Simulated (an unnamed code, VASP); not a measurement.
How long does HSE06 take for Mg33S31?

The system is a supercell of composition Mg33S31 with a charge of +1 per cell. A run at the HSE06 level (64 atoms, 1×1×1 shifted k mesh) finished in 24 s in the unnamed code, on one NVIDIA GB200 GPU and 8 threads of an Arm Neoverse V2.

Cell: 64 atoms, edges of 10.364 Å, angles of 90°, 17.39 Å³ per atom. Single point with forces, populations and analysis of states, computed with the unnamed code. Settings: plane waves to 420 eV with PAW; a 1×1×1 shifted k mesh; spin-polarised; symmetry off. HSE06 took 24 s on one NVIDIA GB200 GPU and 8 threads of an Arm Neoverse V2. Result: largest force 0.036 eV/Å.

At one k point in this cell, the results of HSE06 may be off.

The cell is the same as above. Single point with forces, stress and populations, computed with VASP 6.6.1. Settings: plane waves to 400 eV with PAW (Mg, S); a 1×1×1 shifted k mesh; spin-polarised; symmetry off; PBEsol. Result: largest force 0.028 eV/Å, net moment 0.99 μB.

The HSE06 run was launched with:
    dft run in.yaml --threads 8 --pin off --max-ram 118750MiB --runs-dir r --events-out ev --progress --plain --backend cuda --devices 0, --max-vram 170GiB

Each time is the wall time of a single run on a host shared with other jobs, which makes it rough. Other jobs may have used the GPU too. The unnamed code was a development build of December 2026, and later builds may differ in speed. With spin, its times can include a search for a lower state. Results belong to these settings; their convergence is not shown here.
